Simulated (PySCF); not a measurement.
# How long does PBE0 take for C4H12Si2?

C4H12Si2 has 18 atoms, and is taken here as neutral and with spin multiplicity 1. A TDDFT calculation at the PBE0/def2-SVPD level (224 basis functions) took 24 s in PySCF, on 1 thread of an Intel Xeon 6975P-C (Granite Rapids). Every run below took under a minute.

Neighbour distances include: Si–Si 2.76 Å, Si–C 1.90 to 1.92 Å, C–C 1.52 Å, Si–H 1.46 to 1.47 Å. TDDFT calculations with polarisability, computed with PySCF 2.14.0 (with in-house routines). Settings: density fitting.

| Method | Basis | Lowest singlet excitation (eV) | HOMO–LUMO gap (eV) | Wall time | Hardware | Notes |
| --- | --- | --- | --- | --- | --- | --- |
| KT3 | MINI (50 functions) | 7.48 | 7.45 | 7.0 s | 1 thread, Arm Neoverse V1 | 6 singlets; Tamm–Dancoff |
| PBE0 | def2-SVPD (224 functions) | 6.29 | 7.63 | 24 s | 1 thread, Intel Xeon 6975P-C (Granite Rapids) | 6 singlets and 2 triplets |

No ratio is drawn from the two times, since the runs differ in hardware and settings.

Each time is the wall time of a single run on a host shared with other jobs, which makes it rough. The results hold for the settings shown, and need not be converged.
